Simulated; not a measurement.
# How long does HSE06 take for InSi7O15?

The system is a supercell of composition InSi7O15 with a charge of −1 per cell. A run at the HSE06 level (23 atoms, 1×1×1 shifted k mesh) finished in 25 s, on 8 threads of an AMD EPYC (Zen 3), building on an earlier run. Every run below took under a minute.

Cell: 23 atoms, edges of 8.726, 8.726 and 7.186 Å, angles of 65.7°, 65.7° and 48.6°, 15.93 Å³ per atom. Single points with forces, computed with an electronic-structure code. Settings: a 1×1×1 shifted k mesh; no spin polarisation. Hardware for each run: 8 threads of an AMD EPYC (Zen 3).

| Method | Basis | Gap (eV) | Largest force (eV/Å) | Wall time | Notes |
| --- | --- | --- | --- | --- | --- |
| PBE | PAW (an earlier set), 550 eV | 4.88 | 0.033 | 6.0 s |  |
| r²SCAN | PAW (an earlier set), 500 eV | 5.39 | 0.412 | 7.2 s |  |
| HSE06 | PAW (an earlier set), 420 eV | 6.28 | 0.545 | 25 s | started from an earlier run; also populations and analysis of states |

No ratio to PBE is drawn for r²SCAN or HSE06, since the runs differ in settings.

The HSE06 run was launched with `dft run input.yaml --threads 8 --pin off --max-ram 19783MiB --backend cpu --events-out ev --progress --plain --runs-dir out`.

Each time is the wall time of a single run on a shared host, where other jobs can slow it. The times of the program are those of a development build of December 2026. Gaps lie between the cell's highest filled and lowest empty level on the k mesh. The 1×1×1 mesh is coarse, and a denser one would cost more. The results hold for the settings shown, and need not be converged.
